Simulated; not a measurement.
# BSiN2H3 at 2 levels of theory: results, times and hardware

BSiN2H3 (SMILES [NH2+]=[B-]=[N+]=[SiH-]) has 7 atoms, and is taken here as neutral and with spin multiplicity 1. A run at the r²SCAN-D4/def2-SVP level (75 basis functions) needed 4.5 s, on 1 thread of an Intel Xeon at 2.5 GHz (Skylake/Cascade Lake). Every run below took under ten seconds.

Neighbour distances: Si–N 1.70 Å, B–N 1.27 to 1.38 Å, Si–H 1.50 Å, N–H 1.00 Å. Single points, run with an electronic-structure code. Each run used 1 thread of an Intel Xeon at 2.5 GHz (Skylake/Cascade Lake).

| Method | Basis | Energy (hartree) | Wall time | Notes |
| --- | --- | --- | --- | --- |
| r²SCAN-D4 | def2-SVP (75 functions) | −425.37252 | 4.5 s | no search from other starts |
| HF | STO-3G (27 functions) | −419.20510 | 0.91 s |  |

No cost ratio is given, since the runs differ in settings. A busy host probably lengthened the run of r²SCAN-D4/def2-SVP.

The r²SCAN-D4/def2-SVP run was launched with `dft run input.yaml --threads 1 --pin off --max-ram 2610MiB --events-out events.jsonl --progress --plain --runs-dir runs`.

Each time is the wall time of a single run on a host shared with other jobs, which makes it rough. The times of the program are those of a development build of December 2026. Unless noted, its times include a search for a lower state from other starts. Results belong to these settings; their convergence is not shown here.
